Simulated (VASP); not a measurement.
# What PBEsol and r²SCAN cost for LuYN2

The system is a periodic cell of composition LuYN2. A run at the r²SCAN level (32 atoms, 2×2×2 k mesh) finished in 1.8 h in VASP, with 1 MPI rank on an Intel Xeon.

Cell: 32 atoms, space group P1, edges of 6.777, 6.777 and 9.580 Å, angles of 90°, 13.75 Å³ per atom. Single point with forces and stress, computed with VASP 6.6.1. Settings: plane waves to 520 eV with PAW (Lu, N, Y_sv); a 2×2×2 k mesh; no spin polarisation. PBEsol took 14 min with 4 MPI ranks on an Intel Xeon Platinum 8375C (Ice Lake). Result: gap 0.07 eV, pressure −0.5 GPa, largest force 0.867 eV/Å.

The forces show that the atoms are well away from equilibrium.

Another cell: 32 atoms, space group P1, edges of 6.818, 6.818 and 9.638 Å, angles of 90°, 14.00 Å³ per atom. Single point with forces and stress, run with VASP 6.6.1. Settings: plane waves to 580 eV with PAW (Lu, N, Y_sv); a 2×2×2 k mesh; no spin polarisation. r²SCAN took 1.8 h with 1 MPI rank on an Intel Xeon. Result: gap 0.58 eV, pressure 2.1 GPa, largest force 2.227 eV/Å.

The forces show that the atoms are well away from equilibrium. The time of r²SCAN includes a first step with PBE, which took 48 min.

Each step of the r²SCAN run was launched with `mpirun -np 1 vasp_std > vasp.out`.

Each time is the wall time of a single run on a shared host, where other jobs can slow it. Gaps are read on the k mesh, which can miss the band edges. Results belong to these settings; their convergence is not shown here.
